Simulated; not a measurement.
# ScAg2Cd: results and run times by method

The system is a crystal of composition ScAg2Cd. A relaxation of cell and atoms at the r²SCAN level (4 atoms, 12×12×12 k mesh) needed 1.8 min, on 1 thread of an Arm Neoverse V1. Every run below took under five minutes.

Starting cell: 4 atoms, space group Fm-3m, edges of 4.752 Å, angles of 60°, 18.97 Å³ per atom. Relaxations of cell and atoms, run with an electronic-structure code. Settings: a 12×12×12 k mesh; no spin polarisation. Hardware for each run: 1 thread of an Arm Neoverse V1.

| Method | Basis | Relaxed volume (Å³/atom) | Gap (eV) | Wall time |
| --- | --- | --- | --- | --- |
| PBE | PAW, 420 eV | 19.44 | none | 61 s |
| r²SCAN | PAW, 500 eV | 18.90 | none | 1.8 min |

No cost ratio is given, since the runs differ in settings.

The r²SCAN run was launched with `dft run input.yaml --threads 1 --pin off --max-ram 2560MiB --backend cpu --events-out ev --progress --plain --runs-dir out`.

Each time is the wall time of a single run on a shared host, where other jobs can slow it. The times of the program are those of a development build of December 2026. Results belong to these settings; their convergence is not shown here.
